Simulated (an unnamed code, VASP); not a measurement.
# WGaN3 at 2 levels of theory: results, times and hardware

The system is a crystal of composition WGaN3. A relaxation of cell and atoms at the r²SCAN+rVV10 level (10 atoms, 6×6×6 k mesh) took 43 s in the unnamed code, on 4 threads of an Arm Neoverse V1.

Starting cell: 10 atoms, space group R-3, edges of 5.548 Å, angles of 54.8°, 10.60 Å³ per atom. Relaxation of cell and atoms, computed with the unnamed code. Settings: plane waves to 500 eV with PAW; a 6×6×6 k mesh; no spin polarisation. r²SCAN+rVV10 took 43 s on 4 threads of an Arm Neoverse V1. Result: relaxed volume 10.60 Å³/atom, gap 1.87 eV.

The cell is the same as at the start above. Single point with forces and stress, run with VASP 6.6.1. Settings: plane waves to 600 eV with PAW (Ga_d, N, W_sv); a 4×4×4 k mesh; no spin polarisation; PBEsol with 1 MPI rank on an AMD EPYC (Zen 5). Result: gap 1.55 eV, pressure 0.9 GPa, largest force 0.151 eV/Å.

The r²SCAN+rVV10 run was launched with `dft run input.yaml --threads 4 --pin off --max-ram 4608MiB --backend cpu --events-out ev --progress --plain --runs-dir out`.

Each time is the wall time of a single run on a shared host, where other jobs can slow it. The times of the unnamed code are those of a development build of December 2026. Gaps are read on the k mesh, which can miss the band edges. Results belong to these settings; their convergence is not shown here.
